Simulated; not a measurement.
# How long does CCSD(T) take for ZrH4SeO3?

ZrH4SeO3 (SMILES [OH][Zr]([OH])([OH])[SeH]) has 9 atoms, and is taken here as neutral and with spin multiplicity 1. A run at the CCSD(T)/def2-TZVPP level (253 basis functions) needed 8.0 min, on 4 threads of an Arm Neoverse V1. Every run below took under ten minutes.

Neighbour distances: Zr–Se 2.62 Å, Zr–O 1.91 to 1.92 Å, Se–H 1.47 Å, O–H 0.95 Å. Single points, computed with an electronic-structure code. Settings: core potential. Hardware for each run: 4 threads of an Arm Neoverse V1.

| Method | Basis | Energy (hartree) | Correlation energy (hartree) | HOMO–LUMO gap (eV) | Dipole (D) | Wall time | Notes |
| --- | --- | --- | --- | --- | --- | --- | --- |
| LDA | def2-TZVPP (253 functions) | −2671.90188 | – | 3.96 | – | 1.6 s |  |
| BLYP-D4 | def2-TZVPP (253 functions) | −2677.04404 | – | 3.94 | – | 3.0 s |  |
| B97M-V | def2-TZVPP (253 functions) | −2676.55275 | – | 4.52 | – | 12 s |  |
| r²SCAN-D4 | def2-TZVPP (253 functions) | −2676.96058 | – | 4.48 | 3.67 | 6.5 s | also forces |
| CAM-B3LYP-D4 | def2-TZVPP (253 functions) | −2677.07587 | – | 8.04 | – | 5.5 s |  |
| HSE06-D4 | def2-TZVPP (253 functions) | −2676.50943 | – | 5.23 | – | 4.9 s |  |
| PBE0-D4 | def2-TZVPP (253 functions) | −2676.51802 | – | 6.00 | – | 4.5 s |  |
| B2PLYP | def2-TZVPP (253 functions) | −2676.44891 | – | – | – | 8.0 s | 12 frozen orbitals |
| MP2 | def2-QZVPP (461 functions) | −2675.49337 | −1.76846 | – | – | 25 s | 12 frozen orbitals |
| RPA@PBE | def2-TZVPP (253 functions) | −2675.60650 | −2.03177 | – | – | 8.0 s | 12 frozen orbitals |
| CCSD(T) | def2-TZVPP (253 functions) | −2675.07364 | −1.41123 | – | – | 8.0 min | 12 frozen orbitals |

On like hardware and at like settings, B2PLYP/def2-TZVPP took about 5.0 times as long as LDA/def2-TZVPP, RPA@PBE/def2-TZVPP about 5.0 times and CCSD(T)/def2-TZVPP about 300 times. No ratio to LDA/def2-TZVPP is drawn for r²SCAN-D4/def2-TZVPP or MP2/def2-QZVPP, since the runs differ in settings.

The CCSD(T)/def2-TZVPP run was launched with `dft run in.yaml --threads 4 --pin off --events-out ev --progress --plain --max-ram 11315MiB`.

Times are wall-clock times, each measured once on a host shared with other jobs, which makes it rough. The program was a development build of December 2026, and later builds may differ in speed. Unless noted, its times include a search for a lower state from other starts. The results hold for the settings shown, and need not be converged.
